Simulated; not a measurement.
# Timings for CH3Si3: HF and r²SCAN

CH3Si3 (SMILES [H+].[H][Si-]=[SiH]C#[Si-]) has 7 atoms, and is taken here with a charge of −1 and with spin multiplicity 1. A run at the r²SCAN-D4/def2-SVPD level (116 basis functions) finished in 4.2 s, on 2 threads of an Arm Neoverse N1. Every run below took under ten seconds.

Neighbour distances: Si–Si 2.23 Å, Si–C 1.74 to 1.77 Å, Si–H 1.53 to 1.56 Å. No bond of normal length joins CH2Si3 and H, which come within 2.04 Å. Single points, run with an electronic-structure code. Hardware for each run: 2 threads of an Arm Neoverse N1.

| Method | Basis | Energy (hartree) | HOMO–LUMO gap (eV) | Wall time | Notes |
| --- | --- | --- | --- | --- | --- |
| r²SCAN-D4 | def2-SVPD (116 functions) | −907.86723 | 1.67 | 4.2 s | no search from other starts |
| HF | STO-3G (35 functions) | −895.47172 | – | 0.28 s |  |

No cost ratio is given, since the runs differ in settings.

The r²SCAN-D4/def2-SVPD run was launched with `dft run input.yaml --threads 2 --pin off --max-ram 4350MiB --events-out events.jsonl --progress --plain --runs-dir runs`.

Times are wall-clock times, each measured once on a host shared with other jobs, which makes it rough. The times of the program are those of a development build of December 2026. Unless noted, its times include a search for a lower state from other starts. The results hold for the settings shown, and need not be converged.
